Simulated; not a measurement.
# How long does RPA@PBE take for C13H8OS?

C13H8OS (SMILES O=c1c2ccccc2sc2ccccc12) has 23 atoms, and is taken here as neutral and with spin multiplicity 1. A run at the RPA@PBE/def2-SVP level (254 basis functions) took 34 s, on 4 threads of an Intel Xeon at 2.5 GHz, building on an earlier run. Every run below took under five minutes.

Neighbour distances: C–S 1.75 Å, C–O 1.24 Å, C–C 1.39 to 1.49 Å, C–H 1.10 Å. Single points, computed with an electronic-structure code. Settings: no search from other starts. Each run used 4 threads of an Intel Xeon at 2.5 GHz.

| Method | Basis | Energy (hartree) | Correlation energy (hartree) | HOMO–LUMO gap (eV) | Dipole (D) | Wall time | Notes |
| --- | --- | --- | --- | --- | --- | --- | --- |
| PBE-D4 | def2-SVP (254 functions) | −972.26579 | – | 2.69 | – | 14 s | started from an earlier run |
| r²SCAN-D4 | def2-TZVP (519 functions) | −973.52222 | – | 2.87 | 2.76 | 71 s | started from an earlier run; also forces |
| HF | 6-31G (155 functions) | −969.07904 | – | 9.65 | – | 11 s |  |
| B3LYP-D4 | 6-31G (155 functions) | −973.50858 | – | 4.07 | – | 15 s |  |
| PBE0-D4 | def2-SVP (254 functions) | −972.32827 | – | 4.34 | – | 25 s | started from an earlier run |
| MP2 | def2-SVP (254 functions) | −970.77701 | −1.97912 | – | – | 37 s | 19 frozen orbitals; started from an earlier run |
| RPA@PBE | def2-SVP (254 functions) | −971.72347 | −3.04103 | – | – | 34 s | 19 frozen orbitals; started from an earlier run |

With matching settings and hardware, B3LYP-D4/6-31G took about 1.4 times as long as HF/6-31G. No ratio to HF/6-31G is drawn for PBE0-D4/def2-SVP, MP2/def2-SVP or RPA@PBE/def2-SVP, since the runs differ in settings.

The RPA@PBE/def2-SVP run was launched with `dft run in.yaml --threads 4 --pin off --events-out ev --progress --plain --max-ram 6963MiB`.

Times are wall-clock times, each measured once on a host shared with other jobs, which makes it rough. The program was a development build of December 2026, and later builds may differ in speed. The results hold for the settings shown, and need not be converged.
